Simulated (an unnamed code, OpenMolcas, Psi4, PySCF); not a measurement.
# The cost of calculations on SnH2F2

SnH2F2 has 5 atoms, and is taken here with a charge of +1 and with spin multiplicity 2.

Neighbour distances: Sn–F 1.91 Å, Sn–H 1.69 Å. Single points, computed with the unnamed code. Settings: def2-SVP (64 functions); unrestricted; core potential. Each one ran with 1 thread of an Intel Xeon Platinum 8259CL (Cascade Lake).

| Method | Energy (hartree) | Correlation energy (hartree) | Wall time | Notes |
| --- | --- | --- | --- | --- |
| PBE | −414.43379 | – | 9.3 s |  |
| SVWN5 | −413.00681 | – | 5.7 s |  |
| r²SCAN | −414.61470 | – | 17 s |  |
| HF | −412.80235 | – | 19 s |  |
| B3LYP | −414.68146 | – | 9.3 s |  |
| HSE06 | −414.40980 | – | 12 s |  |
| ωB97M-V | −414.48892 | – | 96 s |  |
| PBE-QIDH | −414.05895 | – | 28 s | 6 frozen orbitals |
| MP2 | −413.23829 | −0.43595 | 18 s | 6 frozen orbitals |
| RPA@PBE | −413.53288 | −0.80950 | 20 s | 6 frozen orbitals |
| BCCD(T) | −413.31530 | −0.51296 | 1.9 min | 6 frozen orbitals |

No ratio to PBE is drawn for the higher levels, because of different settings or searches for a lower state. MP2 gives 85 % of the correlation energy of BCCD(T).

The geometry is the same as above. Single points, computed with Psi4 1.11. Settings: def2-SVP (64 functions); unrestricted; core potential. Hardware for each run: 1 thread of an Intel Xeon at 2.5 GHz (Skylake/Cascade Lake).

| Method | Energy (hartree) | Correlation energy (hartree) | Notes |
| --- | --- | --- | --- |
| BLYP | −414.55979 | – | also forces |
| M06-L | −414.76219 | – | also forces |
| HF | −412.79935 | – |  |
| BHLYP | −414.44221 | – | also forces |
| DSD-PBEP86 | −413.81327 | – | 6 frozen orbitals; density fitting for correlation |
| MP2 | −413.28281 | −0.48347 | 6 frozen orbitals |
| MP3 | −413.27712 | −0.47777 | 6 frozen orbitals |
| CCSD(T) | −413.31466 | −0.51532 | 6 frozen orbitals |

MP2 gives 94 % of the correlation energy of CCSD(T). The T1 diagnostic reaches 0.059, so coupled cluster is less dependable here than usual.

The geometry is the same as above. Single points, run with PySCF 2.14.0. Settings: def2-SVP (64 functions); unrestricted; core potential. Hardware for each run: 1 thread of an Arm Neoverse V1.

| Method | Energy (hartree) | Correlation energy (hartree) | Notes |
| --- | --- | --- | --- |
| PBE | −414.43379 | – |  |
| r²SCAN | −414.61469 | – |  |
| B3LYP | −414.68146 | – |  |
| B2PLYP | −414.18271 | – | 6 frozen orbitals |
| CCSD(T) | −413.31466 | −0.51532 | 6 frozen orbitals |

The geometry is the same as above. Single points, computed with OpenMolcas 26.06. Settings: def2-SVP (64 functions); core potential. Each one ran with 1 thread of an Arm Neoverse V2.

| Method | Energy (hartree) | Notes |
| --- | --- | --- |
| PBE | −414.43379 | unrestricted |
| r²SCAN | −414.61466 | unrestricted |
| HF | −412.79935 | unrestricted |
| PBE0 | −414.41875 | unrestricted |
| CCSD(T) | −413.31503 | 6 frozen orbitals; restricted open-shell |

The CCSD(T) (Psi4) run was launched with `psi4 f2h2sn.dat f2h2sn.out -n 1`.

Times are wall-clock times, each measured once on a host shared with other jobs, which makes it rough. The times of the unnamed code are those of a development build of December 2026. Unless noted, its times include a search for a lower state from other starts. Results belong to these settings; their convergence is not shown here.
